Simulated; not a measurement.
# How long does PBE0 take for C11H10ClFeOP?

C11H10ClFeOP has 25 atoms, and is taken here with a charge of −1 and with spin multiplicity 2. A run at the PBE0-D4/def2-SVP level (285 basis functions) needed 48 s, on 6 threads of an Intel Xeon at 2.5 GHz.

Neighbour distances include: Fe–Cl 2.30 Å, Fe–P 2.15 Å, Fe–C 1.74 to 2.12 Å, C–P 1.74 Å. Single points, run with an electronic-structure code. Settings: def2-SVP (285 functions); unrestricted; no search from other starts. Each one ran with 6 threads of an Intel Xeon at 2.5 GHz.

| Method | Energy (hartree) | Wall time | Notes |
| --- | --- | --- | --- |
| PBE-D4 | −2563.87787 | 26 s | started from an earlier run |
| r²SCAN-D4 | −2564.68510 | 1.9 min | started from an earlier run |
| PBE0-D4 | −2563.92954 | 48 s |  |

No ratio to PBE-D4 is drawn for r²SCAN-D4 or PBE0-D4, because of different settings or a start from an earlier run. The highest filled level lies above zero in at least one run, where the extra charge is then held only by the finite basis.

The PBE0-D4 run was launched with `dft run in.yaml --threads 6 --pin off --events-out ev --progress --plain --max-ram 7833MiB`.

Each time is the wall time of a single run on a shared host, where other jobs can slow it. The program was a development build of December 2026, and later builds may differ in speed. The results hold for the settings shown, and need not be converged.
